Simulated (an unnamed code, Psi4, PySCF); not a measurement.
# CH4As at 15 levels of theory: results, times and hardware

CH4As has 6 atoms, and is taken here as neutral and with spin multiplicity 2. A run at the CCSDT(Q)/cc-pVDZ level (61 basis functions) needed 1.7 min in the unnamed code, on 1 thread of an Arm Neoverse N1.

Neighbour distances: C–As 1.97 Å, As–H 1.53 Å, C–H 1.09 Å. Single points, run with the unnamed code. Each one ran with 1 thread of an Arm Neoverse N1.

| Method | Basis | Energy (hartree) | Correlation energy (hartree) | Dipole (D) | Wall time | Notes |
| --- | --- | --- | --- | --- | --- | --- |
| BLYP | cc-pVDZ (61 functions) | −2276.33727 | – | – | 2.8 s | unrestricted |
| PBE | cc-pVDZ (61 functions) | −2275.92277 | – | – | 2.8 s | unrestricted |
| r²SCAN | cc-pVDZ (61 functions) | −2276.28661 | – | 1.10 | 9.5 s | unrestricted; also forces |
| HF | cc-pVDZ (61 functions) | −2274.34886 | – | – | 1.6 s | unrestricted |
| B3LYP | cc-pVDZ (61 functions) | −2276.36882 | – | – | 4.5 s | unrestricted |
| PBE0 | cc-pVDZ (61 functions) | −2276.00112 | – | 1.06 | 5.5 s | unrestricted; also forces |
| ωB97M-V | cc-pVDZ (61 functions) | −2276.16321 | – | 0.96 | 22 s | unrestricted; also forces |
| B2PLYP | cc-pVDZ (61 functions) | −2275.84889 | – | – | 5.0 s | 15 frozen orbitals; unrestricted |
| RPA@PBE | cc-pVDZ (61 functions) | −2274.76439 | −0.43833 | – | 4.4 s | 15 frozen orbitals; unrestricted |
| CCSD(T) | cc-pVDZ (61 functions) | −2274.65162 | −0.30276 | – | 44 s | 10 frozen orbitals; unrestricted; also forces |
| CCSDT(Q) | cc-pVDZ (61 functions) | −2274.63502 | −0.28616 | – | 1.7 min | 15 frozen orbitals; unrestricted |
| full CI | STO-3G (27 functions) | −2249.10780 | – | – | 5.0 s | 15 frozen orbitals; restricted open-shell |

No ratio to PBE/cc-pVDZ is drawn for the higher levels, because of different settings or searches for a lower state.

Neighbour distances: C–As 1.97 Å, As–H 1.53 Å, C–H 1.09 Å. Single points, run with Psi4 1.11. Settings: unrestricted.

| Method | Basis | Energy (hartree) | Correlation energy (hartree) | Dipole (D) | Hardware | Notes |
| --- | --- | --- | --- | --- | --- | --- |
| B3LYP | 6-31G* (54 functions) | −2276.10592 | – | 1.24 | 1 thread, AMD EPYC 9R45 (Zen 5) | also forces |
| DSD-PBEP86 | aug-cc-pVDZ (95 functions) | −2275.34770 | – | – | 1 thread, Intel Xeon Platinum 8488C (Sapphire Rapids) | 10 frozen orbitals |
| MP2 | aug-cc-pVDZ (95 functions) | −2310.05817 | −0.27486 | – | 1 thread, AMD EPYC 9R45 (Zen 5) | 10 frozen orbitals; ZORA; fitted SCF |
| MP3 | aug-cc-pVDZ (95 functions) | −2274.65724 | −0.30464 | – | 1 thread, Intel Xeon Platinum 8488C (Sapphire Rapids) | 10 frozen orbitals |

Another geometry was used too. Neighbour distances: C–As 2.26 Å, As–H 1.53 Å, C–H 1.09 Å. The geometry need not be a minimum. Single points, computed with PySCF 2.14.0. Settings: aug-cc-pVDZ (95 functions); unrestricted. Hardware for each run: 1 thread of an Arm Neoverse V2.

| Method | Energy (hartree) | Correlation energy (hartree) | Dipole (D) | Notes |
| --- | --- | --- | --- | --- |
| PBE | −2275.91556 | – | 0.63 |  |
| r²SCAN | −2276.27541 | – | 0.72 |  |
| B3LYP | −2276.36132 | – | 0.59 |  |
| B2PLYP | −2275.85040 | – | – | 10 frozen orbitals |
| CCSD(T) | −2274.65957 | −0.32387 | – | 10 frozen orbitals |

The CCSDT(Q)/cc-pVDZ run was launched with `dft run in.yaml --threads 1 --pin off --events-out ev --progress --plain --max-ram 2393MiB`.

Each time is the wall time of a single run on a host shared with other jobs, which makes it rough. The times of the unnamed code are those of a development build of December 2026. Unless noted, its times include a search for a lower state from other starts. Results belong to these settings; their convergence is not shown here.
